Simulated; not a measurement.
BSiN2H5: results and run times by method

BSiN2H5 (SMILES B=N[SiH2]N) has 9 atoms, and is taken here as neutral and with spin multiplicity 1. A run at the CCSD(T)/def2-TZVP level (160 basis functions) needed 19 s, on 2 threads of an AMD EPYC 7B13 (Zen 3). Every run below took under a minute.

Neighbour distances include: Si–N 1.72 to 1.73 Å, B–N 1.25 Å, Si–H 1.49 Å, N–H 1.01 Å. Single points, computed with an electronic-structure code. Each one ran with 2 threads of an AMD EPYC 7B13 (Zen 3).

Method   Basis                       Energy (hartree)  Correlation energy (hartree)  HOMO–LUMO gap (eV)  Dipole (D)  Wall time  Notes
PBE0     def2-TZVPD (199 functions)  −426.69384        –                             7.45                1.81        3.9 s      also forces
CCSD(T)  def2-TZVP (160 functions)   −426.24385        −0.67412                      –                   –           19 s       8 frozen orbitals

No ratio is drawn from the two times, since the runs differ in settings.

Another geometry was used too. Neighbour distances include: Si–N 1.72 Å, B–N 1.25 Å, Si–H 1.46 Å, N–H 1.01 Å. Single point, computed with an electronic-structure code. Settings: def2-SVP (85 functions); no search from other starts. r²SCAN-D4 took 1.2 s on 2 threads of an AMD EPYC 7B13 (Zen 3). Result: energy −426.60994 hartree.

The CCSD(T)/def2-TZVP run was launched with:
    dft run input.yaml --threads 2 --pin off --max-ram 4350MiB --events-out events.jsonl --progress --plain --runs-dir runs

Times are wall-clock times, each measured once on a host shared with other jobs, which makes it rough. The times of the program are those of a development build of December 2026. Unless noted, its times include a search for a lower state from other starts. The results hold for the settings shown, and need not be converged.
